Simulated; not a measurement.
The cost of calculations on C2HBSi

C2HBSi (SMILES B1C2=[Si]=C12) has 5 atoms, and is taken here as neutral and with spin multiplicity 3, which need not be its ground state. A run at the PBE0/def2-TZVPD level (163 basis functions) finished in 26 s, on 1 thread of an Intel Xeon at 2.5 GHz (Skylake/Cascade Lake).

Neighbour distances: Si–C 1.83 Å, C–C 1.46 Å, B–C 1.48 Å, B–H 1.19 Å. Single point, run with an electronic-structure code. Settings: def2-TZVPD (163 functions); unrestricted. PBE0 took 26 s on 1 thread of an Intel Xeon at 2.5 GHz (Skylake/Cascade Lake). Result: energy −390.71252 hartree.

Another geometry was used too. Neighbour distances: Si–C 1.88 Å, C–C 1.52 Å, B–C 1.48 Å, B–H 1.15 Å. Single point, run with an electronic-structure code. Settings: def2-SVP (65 functions); unrestricted; no search from other starts. r²SCAN-D4 took 4.8 s on 1 thread of an Intel Xeon at 2.5 GHz (Skylake/Cascade Lake). Result: energy −390.66453 hartree.

The PBE0/def2-TZVPD run was launched with:
    dft run input.yaml --threads 1 --pin off --max-ram 2610MiB --events-out events.jsonl --progress --plain --runs-dir runs

Each time is the wall time of a single run on a host shared with other jobs, which makes it rough. The times of the program are those of a development build of December 2026. Unless noted, its times include a search for a lower state from other starts. The results hold for the settings shown, and need not be converged.
